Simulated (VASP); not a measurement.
Timings for Li3ScCl6: PBEsol and r²SCAN

The system is a crystal of composition Li3ScCl6. A run at the r²SCAN-D4 level (10 atoms, 4×4×4 k mesh) finished in 4.9 min in VASP, with 1 MPI rank on an Intel Xeon 6975P-C (Granite Rapids). Every run below took under ten minutes.

Cell: 10 atoms, space group Fm-3m, edges of 7.015 Å, angles of 60°, 24.41 Å³ per atom. Single points with forces, stress and fields on a grid, run with VASP 6.6.1. Settings: plane waves to 520 eV with PAW (Cl, Li_sv, Sc_sv); no spin polarisation.

Method     k mesh  Gap (eV)  Largest force (eV/Å)  Wall time  Hardware
PBEsol     3×3×3   3.69      0.115                 2.6 min    1 MPI rank, Intel Xeon Platinum 8259CL (Cascade Lake)
r²SCAN-D4  4×4×4   4.23      0.006                 4.9 min    1 MPI rank, Intel Xeon 6975P-C (Granite Rapids)

No cost ratio is given, since the runs differ in hardware and settings. The time of r²SCAN-D4 includes a first step with PBE, which took 66 s.

Each step of the r²SCAN-D4 run was launched with:
    mpirun -np 1 vasp_std > vasp.out

Each time is the wall time of a single run on a host shared with other jobs, which makes it rough. Gaps are read on the k mesh, which can miss the band edges. The results hold for the settings shown, and need not be converged.
